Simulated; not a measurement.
# Ge2HF: results and run times by method

Ge2HF has 4 atoms, and is taken here with a charge of +1 and with spin multiplicity 2. A run at the CCSDT(Q)/cc-pVDZ level (73 basis functions) took 10 s, on one NVIDIA H100 GPU and 2 threads of an AMD EPYC 7R13 (Zen 3). Every run below took under a minute.

Neighbour distances: Ge–Ge 2.40 Å, Ge–F 2.01 Å, Ge–H 1.80 Å. Single points, run with an electronic-structure code. Settings: cc-pVDZ (73 functions); unrestricted.

| Method | Energy (hartree) | Correlation energy (hartree) | Wall time | Hardware | Notes |
| --- | --- | --- | --- | --- | --- |
| PBE | −4253.38818 | – | 2.0 s | 1 thread, AMD EPYC 7R13 (Zen 3) |  |
| r²SCAN | −4254.03414 | – | 6.0 s | 1 thread, AMD EPYC 7R13 (Zen 3) |  |
| HF | −4250.41724 | – | 3.4 s | 1 thread, AMD EPYC 7R13 (Zen 3) |  |
| B3LYP | −4254.19485 | – | 3.6 s | 1 thread, AMD EPYC 7R13 (Zen 3) |  |
| PBE0 | −4253.48146 | – | 3.6 s | 1 thread, AMD EPYC 7R13 (Zen 3) |  |
| ωB97M-V | −4253.85137 | – | 14 s | 1 thread, AMD EPYC 7R13 (Zen 3) |  |
| B2PLYP | −4253.19641 | – | 6.0 s | 1 thread, AMD EPYC 7R13 (Zen 3) | 29 frozen orbitals |
| RPA@PBE | −4250.91277 | −0.55149 | 3.3 s | 1 thread, AMD EPYC 7R13 (Zen 3) | 29 frozen orbitals |
| CCSD(T) | −4250.78167 | −0.36444 | 11 s | 1 thread, AMD EPYC 7R13 (Zen 3) | 29 frozen orbitals |
| CCSDT(Q) | −4250.78420 | −0.36694 | 10 s | 1 × NVIDIA H100 + 2 threads, AMD EPYC 7R13 (Zen 3) | 29 frozen orbitals |

No ratio to PBE is drawn for the higher levels, because of different hardware or searches for a lower state. CCSDT(Q) lies 2.53 millihartree below CCSD(T).

The CCSDT(Q) run was launched with `dft run in.yaml --threads 2 --pin off --events-out ev --progress --plain --max-ram 24576MiB --backend cuda --devices 0, --max-vram 18GiB`.

Times are wall-clock times, each measured once on a host shared with other jobs, which makes it rough. Other jobs may have used the GPU too. The times of the program are those of a development build of December 2026. Unless noted, its times include a search for a lower state from other starts. The results hold for the settings shown, and need not be converged.
